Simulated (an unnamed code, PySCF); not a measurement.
Timings for BPH3Cl3: PBE, CCSD(T) and more

BPH3Cl3 (SMILES [PH3+][B-](Cl)(Cl)Cl) has 8 atoms, and is taken here as neutral and with spin multiplicity 1. A run at the CCSD(T)/def2-TZVPP level (241 basis functions) needed 84 s in the unnamed code, on 4 threads of an Arm Neoverse V2.

Neighbour distances: B–Cl 1.82 Å, B–P 1.99 Å, P–H 1.40 Å. Single points, computed with the unnamed code. Hardware for each run: 4 threads of an Arm Neoverse V2.

Method      Basis                       Energy (hartree)  Correlation energy (hartree)  HOMO–LUMO gap (eV)  Dipole (D)  Wall time  Notes
LDA         def2-TZVPP (241 functions)  −1742.76678       –                             5.49                –           1.1 s
revPBE-D4   def2-TZVPP (241 functions)  −1748.48293       –                             5.54                –           1.7 s
B97M-V      def2-TZVPP (241 functions)  −1748.34752       –                             6.09                –           8.5 s
r²SCAN-D4   def2-TZVPP (241 functions)  −1748.65245       –                             6.16                5.54        4.2 s      also forces
HSE06-D4    def2-TZVPP (241 functions)  −1748.14153       –                             7.05                –           3.0 s
PBE0-D4     def2-TZVPP (241 functions)  −1748.17409       –                             7.83                –           2.7 s
r²SCAN0-D4  def2-TZVPP (241 functions)  −1748.63884       –                             8.24                –           4.7 s
B2PLYP      def2-TZVPP (241 functions)  −1748.23861       –                             –                   –           4.2 s      21 frozen orbitals
MP2         def2-QZVPP (427 functions)  −1746.81093       −0.92732                      –                   –           13 s       21 frozen orbitals
RPA@PBE     def2-TZVPP (241 functions)  −1747.19104       −1.42212                      –                   –           4.7 s      21 frozen orbitals
CCSD(T)     def2-TZVPP (241 functions)  −1746.78819       −0.95376                      –                   –           84 s       21 frozen orbitals

At the same numerical settings on the same kind of machine, B2PLYP/def2-TZVPP took about 3.8 times as long as LDA/def2-TZVPP, RPA@PBE/def2-TZVPP about 4.3 times and CCSD(T)/def2-TZVPP about 76 times. No ratio to LDA/def2-TZVPP is drawn for r²SCAN-D4/def2-TZVPP or MP2/def2-QZVPP, since the runs differ in settings.

Neighbour distances: B–Cl 1.82 Å, B–P 1.99 Å, P–H 1.40 Å. Single points, run with PySCF 2.14.0. Settings: density fitting. Hardware for each run: 2 threads of an Intel Xeon Platinum 8259CL (Cascade Lake).

Method     Basis                       Energy (hartree)  Correlation energy (hartree)  HOMO–LUMO gap (eV)  Dipole (D)  Notes
PBE-D4     def2-TZVPP (241 functions)  −1748.02577       –                             5.52                5.31
r²SCAN-D4  def2-TZVPP (241 functions)  −1748.65266       –                             6.16                5.55
ωB97M-V    def2-TZVPP (241 functions)  −1748.67606       –                             12.02               5.63
B2PLYP     def2-TZVPP (241 functions)  −1748.23852       –                             –                   –           21 frozen orbitals
MP2        def2-TZVPP (241 functions)  −1746.68146       −0.84718                      –                   –           21 frozen orbitals
CCSD(T)    def2-TZVP (197 functions)   −1746.77016       −0.93671                      –                   –           21 frozen orbitals

The CCSD(T)/def2-TZVPP run was launched with:
    dft run in.yaml --threads 4 --pin off --events-out ev --progress --plain --max-ram 10444MiB

Each time is the wall time of a single run on a shared host, where other jobs can slow it. The unnamed code was a development build of December 2026, and later builds may differ in speed. Unless noted, its times include a search for a lower state from other starts. The results hold for the settings shown, and need not be converged.
